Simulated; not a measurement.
# Timings for C3H7BCa: HF and r²SCAN

C3H7BCa has 12 atoms, and is taken here as neutral and with spin multiplicity 1. A run at the r²SCAN-D4/def2-SVP level (115 basis functions) took 2.9 s, on 2 threads of an Arm Neoverse V1. Every run below took under ten seconds.

Neighbour distances include: Ca–C 2.34 to 2.84 Å, Ca–B 2.36 Å, C–C 1.52 to 1.55 Å, B–C 1.47 to 1.62 Å. Single points, computed with an electronic-structure code. Each one ran with 2 threads of an Arm Neoverse V1.

| Method | Basis | Energy (hartree) | Wall time | Notes |
| --- | --- | --- | --- | --- |
| r²SCAN-D4 | def2-SVP (115 functions) | −820.55784 | 2.9 s | no search from other starts |
| HF | STO-3G (40 functions) | −810.48083 | 0.22 s |  |

No ratio is drawn from the two times, since the runs differ in settings.

The r²SCAN-D4/def2-SVP run was launched with `dft run input.yaml --threads 2 --pin off --max-ram 4350MiB --events-out events.jsonl --progress --plain --runs-dir runs`.

Times are wall-clock times, each measured once on a host shared with other jobs, which makes it rough. The program was a development build of December 2026, and later builds may differ in speed. Unless noted, its times include a search for a lower state from other starts. Results belong to these settings; their convergence is not shown here.
